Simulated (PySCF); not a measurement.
# Timings for CH6OSiZn: PBE, CCSD(T) and more

CH6OSiZn has 10 atoms, and is taken here as neutral and with spin multiplicity 1. A run at the CCSD(T)/def2-TZVP level (183 basis functions) took 7.6 min in PySCF, on 2 threads of an Intel Xeon Platinum 8259CL (Cascade Lake). Every run below took under ten minutes.

Neighbour distances include: Zn–O 1.77 Å, Zn–C 1.92 Å, Si–O 1.62 Å, Si–H 1.49 Å. Single points, run with PySCF 2.14.0. Settings: density fitting. Hardware for each run: 2 threads of an Intel Xeon Platinum 8259CL (Cascade Lake).

| Method | Basis | Energy (hartree) | Correlation energy (hartree) | HOMO–LUMO gap (eV) | Dipole (D) | Wall time | Notes |
| --- | --- | --- | --- | --- | --- | --- | --- |
| PBE-D4 | def2-TZVPP (252 functions) | −2185.38785 | – | 5.27 | 2.54 | 27 s |  |
| SVWN5 | def2-TZVPP (252 functions) | −2180.96701 | – | 5.20 | 2.55 | 19 s |  |
| r²SCAN-D4 | def2-TZVPP (252 functions) | −2185.84468 | – | 5.96 | 2.55 | 41 s |  |
| B3LYP-D4 | def2-TZVPP (252 functions) | −2186.03818 | – | 7.02 | 2.51 | 18 s |  |
| PBE0-D4 | def2-TZVPP (252 functions) | −2185.44367 | – | 7.52 | 2.50 | 19 s |  |
| ωB97M-V | def2-TZVPP (252 functions) | −2185.77273 | – | 11.27 | 2.46 | 1.7 min |  |
| B2PLYP | def2-TZVPP (252 functions) | −2185.46005 | – | – | – | 18 s | 16 frozen orbitals |
| MP2 | def2-TZVPP (252 functions) | −2184.14021 | −1.05837 | – | – | 5.7 s | 16 frozen orbitals |
| CCSD(T) | def2-TZVP (183 functions) | −2184.06426 | −0.98470 | – | – | 7.6 min | 16 frozen orbitals |

At the same numerical settings on the same kind of machine, ωB97M-V/def2-TZVPP took about 3.6 times as long as PBE-D4/def2-TZVPP, B2PLYP/def2-TZVPP about 0.67 times and MP2/def2-TZVPP about 0.21 times. A ratio under one can come from fewer iterations or a quieter host. No ratio to PBE-D4/def2-TZVPP is drawn for CCSD(T)/def2-TZVP, since the runs differ in settings.

The CCSD(T)/def2-TZVP run was launched with `python input.py`.

Times are wall-clock times, each measured once on a shared host, where other jobs can slow it. Results belong to these settings; their convergence is not shown here.
